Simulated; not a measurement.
# BNH4ClF: results and run times by method

BNH4ClF has 8 atoms, and is taken here as neutral and with spin multiplicity 1. A geometry optimisation at the PBE0/def2-SVP level (80 basis functions) finished in 33 s, on 1 thread of an Intel Xeon Platinum 8175M (Skylake). Every run below took under a minute.

Neighbour distances at the start include: B–Cl 1.77 Å, B–N 1.38 Å, F–H 0.92 Å, N–H 1.01 Å. No bond of normal length joins BNH3Cl and HF, which come within 1.86 Å. Geometry optimisation, run with an electronic-structure code. Settings: def2-SVP (80 functions). PBE0 took 33 s on 1 thread of an Intel Xeon Platinum 8175M (Skylake). Result: energy −641.50323 hartree, dipole 3.11 D.

Neighbour distances at the start include: B–Cl 1.76 Å, B–N 1.48 Å, F–H 0.93 Å, N–H 1.01 Å. No bond of normal length joins BNH3Cl and HF, which come within 2.25 Å. Geometry optimisation, run with an electronic-structure code. Settings: def2-SVP (80 functions). r²SCAN-D4 took 19 s on 2 threads of an Arm Neoverse V1. Result: energy −641.73185 hartree, dipole 3.92 D.

The PBE0 run was launched with `dft run input.yaml --threads 1 --pin off --max-ram 2048MiB --backend cpu --events-out ev --progress --plain --runs-dir out`.

Times are wall-clock times, each measured once on a shared host, where other jobs can slow it. The program was a development build of December 2026, and later builds may differ in speed. Unless noted, its times include a search for a lower state from other starts. Results belong to these settings; their convergence is not shown here.
